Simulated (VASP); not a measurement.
# Zn: results and run times by method

The system is a crystal of composition Zn. A relaxation of cell and atoms at the r²SCAN level (2 atoms, 8×8×8 k mesh) finished in 18 min in VASP, with 1 MPI rank on an Intel Xeon Platinum 8259CL (Cascade Lake).

Starting cell: 2 atoms, space group I4_1/amd, edges of 3.677 Å, angles of 97.4°, 97.4° and 137.8°, 15.57 Å³ per atom. Relaxations of cell and atoms, run with VASP 6.6.1. Settings: plane waves to 600 eV with PAW (Zn); no spin polarisation.
- PBEsol (24×24×24 mesh): 55 min with 1 MPI rank on a virtual AMD Turin; relaxed volume 16.18 Å³/atom, no gap
- r²SCAN (8×8×8 mesh): 18 min with 1 MPI rank on an Intel Xeon Platinum 8259CL (Cascade Lake); relaxed volume 16.49 Å³/atom, no gap

No cost ratio is given, since the runs differ in hardware and settings. The time of r²SCAN includes a first step with PBE, which took 28 s. A busy host probably lengthened the run of PBEsol.

Each step of the r²SCAN run was launched with `mpirun -np 1 vasp_std > vasp.out`.

Times are wall-clock times, each measured once on a shared host, where other jobs can slow it. Results belong to these settings; their convergence is not shown here.
